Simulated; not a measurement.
# The cost of calculations on Rb2TeO3

The system is a crystal of composition Rb2TeO3. A run at the r²SCAN level (12 atoms, 6×6×4 k mesh) took 20 s, on 1 thread of an AMD EPYC 9R45 (Zen 5).

Cell: 12 atoms, space group P-3, edges of 6.655, 6.655 and 7.618 Å, angles of 90°, 90° and 120°, 24.35 Å³ per atom. Single points with forces and stress, run with an electronic-structure code. Settings: no spin polarisation. Each run used 1 thread of an AMD EPYC 9R45 (Zen 5).

| Method | Basis | k mesh | Gap (eV) | Pressure (GPa) | Largest force (eV/Å) | Wall time |
| --- | --- | --- | --- | --- | --- | --- |
| PBE | PAW, 420 eV | 3×3×2 | 3.62 | 0.0 | 0.003 | 2.3 s |
| r²SCAN | PAW, 500 eV | 6×6×4 | 3.90 | −2.3 | 0.671 | 20 s |

No cost ratio is given, since the runs differ in settings.

The r²SCAN run was launched with `dft run input.yaml --threads 1 --pin off --max-ram 2560MiB --backend cpu --events-out ev --progress --plain --runs-dir out`.

Each time is the wall time of a single run on a host shared with other jobs, which makes it rough. The program was a development build of December 2026, and later builds may differ in speed. Gaps are read on the k mesh, which can miss the band edges. Results belong to these settings; their convergence is not shown here.
